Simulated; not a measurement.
# How long does B2PLYP take for Si21H32O?

Si21H32O has 54 atoms, and is taken here with a charge of −1 and with spin multiplicity 2. A run at the B2PLYP/def2-SVP level (552 basis functions) needed 16 s, on one NVIDIA H100 GPU and 2 threads of an AMD EPYC 7R13 (Zen 3), building on an earlier run. Every run below took under a minute.

Neighbour distances: Si–Si 2.34 to 2.39 Å, Si–O 1.80 to 1.87 Å, Si–H 1.50 to 1.52 Å. Single points, computed with an electronic-structure code. Settings: def2-SVP (552 functions); unrestricted; no search from other starts; density fitting. Hardware for each run: one NVIDIA H100 GPU and 2 threads of an AMD EPYC 7R13 (Zen 3).
- PBE-D4 (started from an earlier run): 13 s; energy −6168.95274 hartree
- r²SCAN-D4 (started from an earlier run): 12 s; energy −6171.55639 hartree
- PBE0-D4: 13 s; energy −6169.57025 hartree
- r²SCANh-D4 (started from an earlier run): 17 s; energy −6171.52166 hartree
- ωB97M-V (started from an earlier run): 21 s; energy −6171.52884 hartree
- B2PLYP (106 frozen orbitals; started from an earlier run): 16 s; energy −6169.19908 hartree

No ratio to PBE-D4 is drawn for the higher levels, because of different settings or a start from an earlier run.

The B2PLYP run was launched with `dft run in.yaml --threads 2 --pin off --events-out ev --progress --plain --max-ram 32768MiB --backend cuda --devices 0, --max-vram 18GiB`.

Times are wall-clock times, each measured once on a shared host, where other jobs can slow it. Other jobs may have used the GPU too. The times of the program are those of a development build of December 2026. Results belong to these settings; their convergence is not shown here.
